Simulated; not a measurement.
# How long does PBE0 take for Mg5S4I2?

Mg5S4I2 has 11 atoms, and is taken here as neutral and with spin multiplicity 3, which need not be its ground state. A run at the PBE0/def2-SVP level (214 basis functions) finished in 4.0 min, on 4 threads of an Arm Neoverse V1. Every run below took under five minutes.

Neighbour distances: Mg–I 2.58 to 2.92 Å, Mg–S 2.30 to 2.63 Å, Mg–Mg 2.87 to 3.51 Å. Single points, run with an electronic-structure code. Settings: def2-SVP (214 functions); unrestricted; core potential. Hardware for each run: 4 threads of an Arm Neoverse V1.

| Method | Energy (hartree) | Dipole (D) | Wall time | Notes |
| --- | --- | --- | --- | --- |
| PBE-D4 | −3186.94372 | – | 28 s | no search from other starts; started from an earlier run |
| PBE0 | −3187.18905 | 5.07 | 4.0 min | also forces |

No ratio is drawn from the two times, since the runs differ in settings.

The PBE0 run was launched with `dft run in.yaml --threads 4 --pin off --events-out ev --progress --plain --max-ram 6963MiB`.

Each time is the wall time of a single run on a shared host, where other jobs can slow it. The program was a development build of December 2026, and later builds may differ in speed. Unless noted, its times include a search for a lower state from other starts. Results belong to these settings; their convergence is not shown here.
